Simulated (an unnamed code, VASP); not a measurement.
# Timings for CaZrN2: PBE, HSE06 and more

The system is a crystal of composition CaZrN2. A run at the HSE06 level (8 atoms, 4×4×2 k mesh) finished in 42 s in the unnamed code, on one NVIDIA H100 GPU and 2 threads of an AMD EPYC 7R13 (Zen 3).

Cell: 8 atoms, space group Pmmn, edges of 3.299, 4.688 and 6.861 Å, angles of 90°, 13.26 Å³ per atom. Single points with forces, stress and bands on a path, computed with the unnamed code. Settings: no spin polarisation.

| Method | Basis | k mesh | Gap (eV) | Pressure (GPa) | Largest force (eV/Å) | Wall time | Hardware | Notes |
| --- | --- | --- | --- | --- | --- | --- | --- | --- |
| PBE | PAW, 420 eV | 8×6×4 | 0.67 | 1.6 | 0.094 | 9.1 s | 2 threads, AMD EPYC 7R13 (Zen 3) |  |
| r²SCAN | PAW, 500 eV | 8×6×4 | 1.00 | 0.0 | 0.001 | 15 s | 2 threads, AMD EPYC 7R13 (Zen 3) | also fields on a grid |
| HSE06 | PAW, 420 eV | 4×4×2 | 1.57 | −1.6 | 0.236 | 42 s | 1 × NVIDIA H100 + 2 threads, AMD EPYC 7R13 (Zen 3) |  |
| PBE0 | PAW, 420 eV | 4×4×2 | 2.25 | −1.6 | 0.231 | 92 s | 1 × NVIDIA H100 + 2 threads, AMD EPYC 7R13 (Zen 3) |  |

No ratio to PBE is drawn for r²SCAN, HSE06 or PBE0, since the runs differ in hardware or settings.

Starting cell: 8 atoms, space group Pmmn, edges of 3.280, 4.645 and 6.811 Å, angles of 90°, 12.97 Å³ per atom. Relaxation of cell and atoms, run with VASP 6.6.1. Settings: plane waves to 660 eV with PAW (Ca_sv, N, Zr_sv); an 8×6×4 k mesh; no spin polarisation; r²SCAN+rVV10 with 1 MPI rank on an AMD EPYC (Zen 5). Result: relaxed volume 13.23 Å³/atom, gap 0.97 eV.

Each step of the r²SCAN+rVV10 run was launched with `mpirun -np 1 vasp_std > vasp.out`.

Each time is the wall time of a single run on a host shared with other jobs, which makes it rough. Other jobs may have used the GPU too. The times of the unnamed code are those of a development build of December 2026. Gaps are read on the k mesh, which can miss the band edges. Results belong to these settings; their convergence is not shown here.
